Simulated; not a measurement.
# How long does r²SCAN take for CuN?

The system is a crystal of composition CuN. A run at the r²SCAN level (4 atoms, 12×12×8 k mesh) needed 18 s, on 1 thread of an Intel Xeon Platinum 8259CL (Cascade Lake).

Starting cell: 4 atoms, space group P4_2/mmc, edges of 2.960, 2.960 and 4.633 Å, angles of 90°, 10.15 Å³ per atom. Relaxation of cell and atoms, run with an electronic-structure code. Further output: populations. Settings: plane waves to 420 eV with PAW; a 6×6×4 k mesh; spin-polarised. PBE took 22 s on 1 thread of an Intel Xeon Platinum 8259CL (Cascade Lake). Result: relaxed volume 10.65 Å³/atom, no gap.

Another cell: 4 atoms, space group P4_2/mmc, edges of 3.008, 3.008 and 4.732 Å, angles of 90°, 10.71 Å³ per atom. Single point with forces and stress, run with an electronic-structure code. Settings: plane waves to 500 eV with PAW; a 12×12×8 k mesh; no spin polarisation. r²SCAN took 18 s on 1 thread of an Intel Xeon Platinum 8259CL (Cascade Lake). Result: no gap, pressure −6.0 GPa.

The r²SCAN run was launched with `dft run input.yaml --threads 1 --pin off --max-ram 2560MiB --backend cpu --events-out ev --progress --plain --runs-dir out`.

Times are wall-clock times, each measured once on a shared host, where other jobs can slow it. The program was a development build of December 2026, and later builds may differ in speed. Some runs may not have reached the lowest state. Results belong to these settings; their convergence is not shown here.
